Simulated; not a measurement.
# The cost of calculations on CH3B2Cl

CH3B2Cl (SMILES B=CBCl) has 7 atoms, and is taken here as neutral and with spin multiplicity 1. A run at the CCSD(T)/def2-TZVP level (148 basis functions) needed 45 s, on 1 thread of an Intel Xeon at 2.5 GHz (Skylake/Cascade Lake). Every run below took under a minute.

Neighbour distances: B–Cl 1.79 Å, B–C 1.39 to 1.51 Å, C–H 1.09 Å, B–H 1.18 to 1.20 Å. Single points, computed with an electronic-structure code. Each one ran with 1 thread of an Intel Xeon at 2.5 GHz (Skylake/Cascade Lake).

| Method | Basis | Energy (hartree) | Correlation energy (hartree) | HOMO–LUMO gap (eV) | Dipole (D) | Wall time | Notes |
| --- | --- | --- | --- | --- | --- | --- | --- |
| PBE0 | def2-TZVPD (184 functions) | −549.56067 | – | 5.85 | 2.41 | 7.8 s | also forces |
| CCSD(T) | def2-TZVP (148 functions) | −549.10891 | −0.59270 | – | – | 45 s | 8 frozen orbitals |

No cost ratio is given, since the runs differ in settings.

Another geometry was used too. Neighbour distances: B–Cl 1.71 Å, B–C 1.39 to 1.53 Å, C–H 1.08 Å, B–H 1.15 to 1.17 Å. Single point, computed with an electronic-structure code. Settings: def2-SVP (75 functions); no search from other starts. r²SCAN-D4 took 3.6 s on 1 thread of an Intel Xeon at 2.5 GHz (Skylake/Cascade Lake). Result: energy −549.48793 hartree.

The CCSD(T)/def2-TZVP run was launched with `dft run input.yaml --threads 1 --pin off --max-ram 2610MiB --events-out events.jsonl --progress --plain --runs-dir runs`.

Times are wall-clock times, each measured once on a shared host, where other jobs can slow it. The program was a development build of December 2026, and later builds may differ in speed. Unless noted, its times include a search for a lower state from other starts. The results hold for the settings shown, and need not be converged.
